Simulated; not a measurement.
# Timings for C4H10B: HF and r²SCAN

C4H10B has 15 atoms, and is taken here with a charge of +1 and with spin multiplicity 1. A run at the r²SCAN-D4/def2-SVP level (120 basis functions) needed 0.90 s, on 2 threads of an Intel Xeon 6975P-C (Granite Rapids). Every run below took under ten seconds.

Neighbour distances: C–C 1.38 to 1.52 Å, B–C 1.68 to 1.90 Å, C–H 1.08 to 1.14 Å, B–H 1.16 to 1.17 Å. Single points, run with an electronic-structure code. Hardware for each run: 2 threads of an Intel Xeon 6975P-C (Granite Rapids).
- r²SCAN-D4 (def2-SVP, 120 functions; no search from other starts): 0.90 s; energy −182.71805 hartree
- HF (STO-3G, 35 functions): 0.12 s; energy −179.54166 hartree

No cost ratio is given, since the runs differ in settings.

The r²SCAN-D4/def2-SVP run was launched with `dft run input.yaml --threads 2 --pin off --max-ram 4350MiB --events-out events.jsonl --progress --plain --runs-dir runs`.

Each time is the wall time of a single run on a host shared with other jobs, which makes it rough. The times of the program are those of a development build of December 2026. Unless noted, its times include a search for a lower state from other starts. The results hold for the settings shown, and need not be converged.
